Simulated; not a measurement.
# BO2 at 8 levels of theory: results, times and hardware

BO2 has 3 atoms, and is taken here with a charge of −1 and with spin multiplicity 3, which need not be its ground state. A run at the CCSD(T)/def2-QZVPPD level (192 basis functions) took 3.6 min, on 2 threads of an AMD EPYC (Zen 3). Every run below took under five minutes.

Neighbour distances: B–O 1.32 Å. Single points, run with an electronic-structure code. Settings: unrestricted. Hardware for each run: 2 threads of an AMD EPYC (Zen 3).

| Method | Basis | Energy (hartree) | Correlation energy (hartree) | Wall time | Notes |
| --- | --- | --- | --- | --- | --- |
| LDA | def2-TZVPPD | −174.03903 | – | 6.0 s |  |
| PBE-D4 | def2-TZVPPD | −175.19564 | – | 9.8 s |  |
| r²SCAN-D4 | def2-TZVPPD | −175.29494 | – | 19 s |  |
| B3LYP-D4 | def2-TZVPPD | −175.38805 | – | 7.5 s |  |
| PBE0-D4 | def2-SVPD (66 functions) | −174.98662 | – | 4.2 s |  |
| ωB97M-V | def2-TZVPPD | −175.32259 | – | 32 s |  |
| B2PLYP | def2-TZVPPD | −175.25945 | – | 16 s | 3 frozen orbitals |
| CCSD(T) | def2-TZVPPD | −175.04805 | −0.57125 | 62 s | 3 frozen orbitals |
| CCSD(T) | def2-QZVPPD (192 functions) | −175.09384 | −0.60946 | 3.6 min | 3 frozen orbitals |

No ratio to PBE-D4/def2-TZVPPD is drawn for the higher levels, because of different settings or searches for a lower state. The T1 diagnostic reaches 0.059, so coupled cluster is less dependable here than usual.

The CCSD(T)/def2-QZVPPD run was launched with `dft run input.yaml --threads 2 --pin off --max-ram 5120MiB --backend cpu --events-out ev --progress --plain --runs-dir out`.

Each time is the wall time of a single run on a shared host, where other jobs can slow it. The times of the program are those of a development build of December 2026. Unless noted, its times include a search for a lower state from other starts. Results belong to these settings; their convergence is not shown here.
